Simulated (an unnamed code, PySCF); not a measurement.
What PBE and CCSD(T) cost for C7H4NO

C7H4NO has 13 atoms, and is taken here with a charge of −1 and with spin multiplicity 1. A run at the CCSD(T)/aug-cc-pVDZ level (234 basis functions) finished in 49 s in the unnamed code, on 8 threads of an Intel Xeon 6975P-C (Granite Rapids).

Neighbour distances: C–O 1.25 Å, C–N 1.16 Å, C–C 1.37 to 1.44 Å, C–H 1.09 Å. Single points, computed with the unnamed code.

Method   Basis                        Energy (hartree)  Correlation energy (hartree)  Wall time  Hardware
LDA      def2-TZVPD (372 functions)   −395.90811        –                             4.0 s      4 threads, AMD EPYC 7R43 (Zen 3)
PBE      def2-TZVPD (372 functions)   −398.85638        –                             6.7 s      4 threads, AMD EPYC 7R43 (Zen 3)
r²SCAN   def2-TZVPD (372 functions)   −399.11339        –                             12 s       4 threads, AMD EPYC 7R43 (Zen 3)
HF       def2-TZVPD (372 functions)   −396.89595        –                             6.5 s      4 threads, AMD EPYC 7R43 (Zen 3)
B3LYP    def2-TZVPD (372 functions)   −399.33759        –                             9.2 s      4 threads, AMD EPYC 7R43 (Zen 3)
ωB97M-V  def2-TZVPD (372 functions)   −399.20032        –                             26 s       4 threads, AMD EPYC 7R43 (Zen 3)
ωB97X-V  def2-TZVPD (372 functions)   −399.20568        –                             22 s       4 threads, AMD EPYC 7R43 (Zen 3)
MP2      aug-cc-pVTZ (497 functions)  −398.43022        −1.54346                      15 s       8 threads, Intel Xeon 6975P-C (Granite Rapids)
CCSD(T)  aug-cc-pVDZ (234 functions)  −398.18207        −1.38215                      49 s       8 threads, Intel Xeon 6975P-C (Granite Rapids)

On like hardware and at like settings, r²SCAN/def2-TZVPD took about 1.8 times as long as PBE/def2-TZVPD, and ωB97M-V/def2-TZVPD about 3.9 times. No ratio to PBE/def2-TZVPD is drawn for MP2/aug-cc-pVTZ or CCSD(T)/aug-cc-pVDZ, since the runs differ in hardware and settings.

Another geometry was used too. Neighbour distances: C–O 1.25 Å, C–N 1.16 Å, C–C 1.36 to 1.44 Å, C–H 1.08 to 1.09 Å. TDDFT calculations with polarisability, computed with PySCF 2.14.0 (with in-house routines). Settings: density fitting. Each run used 1 thread of an Arm Neoverse V2.

Method  Basis                      Lowest singlet excitation (eV)  HOMO–LUMO gap (eV)  Notes
revPBE  3-21G (89 functions)       3.47                            3.34                1 singlet and 2 triplets
PBE0    def2-SVPD (215 functions)  4.34                            5.03                6 singlets and 2 triplets; also fields on a grid

The CCSD(T)/aug-cc-pVDZ run was launched with:
    dft run input.yaml --threads 8 --pin off --max-ram 24576MiB --backend cpu --events-out ev --progress --plain --runs-dir out

Each time is the wall time of a single run on a shared host, where other jobs can slow it. The unnamed code was a development build of December 2026, and later builds may differ in speed. Unless noted, its times include a search for a lower state from other starts. The results hold for the settings shown, and need not be converged.
